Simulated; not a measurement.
# NbCl2F3: results and run times by method

NbCl2F3 has 6 atoms, and is taken here as neutral and with spin multiplicity 3, which need not be its ground state. A run at the CCSD(T)/def2-SVP level (109 basis functions) needed 2.5 min, on 2 threads of an Arm Neoverse V1.

Neighbour distances: Nb–Cl 2.40 to 2.59 Å, Nb–F 1.85 to 1.88 Å. Single points, run with an electronic-structure code. Settings: unrestricted; core potential. Hardware for each run: 2 threads of an Arm Neoverse V1.

| Method | Basis | Energy (hartree) | Correlation energy (hartree) | Wall time | Notes |
| --- | --- | --- | --- | --- | --- |
| MP2 | def2-TZVPP (233 functions) | −1275.60523 | −1.53497 | 40 s | 13 frozen orbitals |
| CCSD(T) | def2-SVP (109 functions) | −1274.50451 | −1.15025 | 2.5 min | 13 frozen orbitals |

No ratio is drawn from the two times, since the runs differ in settings.

Another geometry was used too. Neighbour distances: Nb–Cl 2.27 Å, Nb–F 1.84 to 1.86 Å. Single point, run with an electronic-structure code. Settings: def2-TZVPD (252 functions); unrestricted; core potential. PBE0 took 1.8 min on 2 threads of an Arm Neoverse V1. Result: energy −1276.61243 hartree.

Another geometry was used too. Neighbour distances: Nb–Cl 2.48 Å, Nb–F 1.77 to 1.80 Å. Single point, computed with an electronic-structure code. Settings: def2-SVP (109 functions); unrestricted; no search from other starts; core potential. r²SCAN-D4 took 6.9 s on 2 threads of an Arm Neoverse V1. Result: energy −1276.42214 hartree.

The CCSD(T)/def2-SVP run was launched with `dft run input.yaml --threads 2 --pin off --max-ram 5220MiB --events-out events.jsonl --progress --plain --runs-dir runs`.

Times are wall-clock times, each measured once on a host shared with other jobs, which makes it rough. The times of the program are those of a development build of December 2026. Unless noted, its times include a search for a lower state from other starts. The results hold for the settings shown, and need not be converged.
